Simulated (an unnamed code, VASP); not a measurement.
# K2PtTl6: results and run times by method

The system is a crystal of composition K2PtTl6. A run at the r²SCAN level (9 atoms, 3×3×3 k mesh) needed 5.1 min in VASP, with 1 MPI rank on an AMD EPYC (Zen 5).

Cell: 9 atoms, space group Fm-3m, edges of 7.183 Å, angles of 60°, 29.11 Å³ per atom. Single points with forces and stress, computed with VASP 6.6.1. Settings: a 3×3×3 k mesh; no spin polarisation. Each run used 1 MPI rank on an AMD EPYC (Zen 5).
- PBEsol (plane waves to 500 eV with PAW (K_sv, Pt, Tl_d); symmetry off): 3.5 min; no gap, pressure 11.4 GPa, largest force 4.739 eV/Å
- r²SCAN (plane waves to 550 eV with PAW (K_sv, Pt, Tl_d); also fields on a grid): 5.1 min; no gap, pressure 13.0 GPa, largest force 5.192 eV/Å

No cost ratio is given, since the runs differ in settings. The forces show that the atoms are well away from equilibrium. The time of r²SCAN includes a first step with PBE, which took 69 s.

The starting cell is the same as above. Relaxation of cell and atoms, computed with the unnamed code. Further output: DOS, Bader charges, populations and fields on a grid. Settings: plane waves to 500 eV with PAW; a 6×6×6 k mesh; no spin polarisation; started from an earlier run. r²SCAN result: relaxed volume 30.39 Å³/atom, no gap.

Each step of the r²SCAN (VASP) run was launched with `mpirun -np 1 vasp_std > vasp.out`.

Times are wall-clock times, each measured once on a shared host, where other jobs can slow it. The unnamed code was a development build of December 2026. The results hold for the settings shown, and need not be converged.
